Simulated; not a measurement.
Timings for C2H6BFSi: BLYP, CCSD(T) and more

C2H6BFSi (SMILES C[SiH]1CB1F) has 11 atoms, and is taken here as neutral and with spin multiplicity 1. A run at the CCSD(T)/def2-TZVPP level (250 basis functions) needed 91 s, on 4 threads of an Arm Neoverse V2. Every run below took under five minutes.

Neighbour distances include: Si–C 1.87 to 1.97 Å, B–Si 1.94 Å, B–F 1.32 Å, B–C 1.52 Å. Single points, run with an electronic-structure code. Each one ran with 4 threads of an Arm Neoverse V2.

Method      Basis                       Energy (hartree)  Correlation energy (hartree)  HOMO–LUMO gap (eV)  Dipole (D)  Wall time  Notes
BLYP-D4     def2-TZVPP (250 functions)  −494.05388        –                             3.46                –           1.6 s
revPBE-D4   def2-TZVPP (250 functions)  −494.00557        –                             3.43                –           1.6 s
B97M-V      def2-TZVPP (250 functions)  −494.01633        –                             3.89                –           7.0 s
r²SCAN-D4   def2-TZVPP (250 functions)  −493.97588        –                             3.86                1.76        3.7 s      also forces
HSE06-D4    def2-TZVPP (250 functions)  −493.74492        –                             4.70                –           2.5 s
PBE0-D4     def2-TZVPP (250 functions)  −493.76276        –                             5.48                –           2.1 s
r²SCAN0-D4  def2-TZVPP (250 functions)  −493.95053        –                             5.75                –           3.9 s
B2PLYP      def2-TZVPP (250 functions)  −493.82936        –                             –                   –           4.0 s      9 frozen orbitals
MP2         def2-QZVPP (478 functions)  −493.26477        −0.87003                      –                   –           15 s       9 frozen orbitals
RPA@PBE     def2-TZVPP (250 functions)  −493.66348        −1.34413                      –                   –           3.6 s      9 frozen orbitals
CCSD(T)     def2-TZVPP (250 functions)  −493.26145        −0.88474                      –                   –           91 s       9 frozen orbitals

With matching settings and hardware, B2PLYP/def2-TZVPP took about 2.6 times as long as BLYP-D4/def2-TZVPP, RPA@PBE/def2-TZVPP about 2.3 times and CCSD(T)/def2-TZVPP about 59 times. No ratio to BLYP-D4/def2-TZVPP is drawn for r²SCAN-D4/def2-TZVPP or MP2/def2-QZVPP, since the runs differ in settings.

The CCSD(T)/def2-TZVPP run was launched with:
    dft run in.yaml --threads 4 --pin off --events-out ev --progress --plain --max-ram 10444MiB

Times are wall-clock times, each measured once on a shared host, where other jobs can slow it. The program was a development build of December 2026, and later builds may differ in speed. Unless noted, its times include a search for a lower state from other starts. Results belong to these settings; their convergence is not shown here.
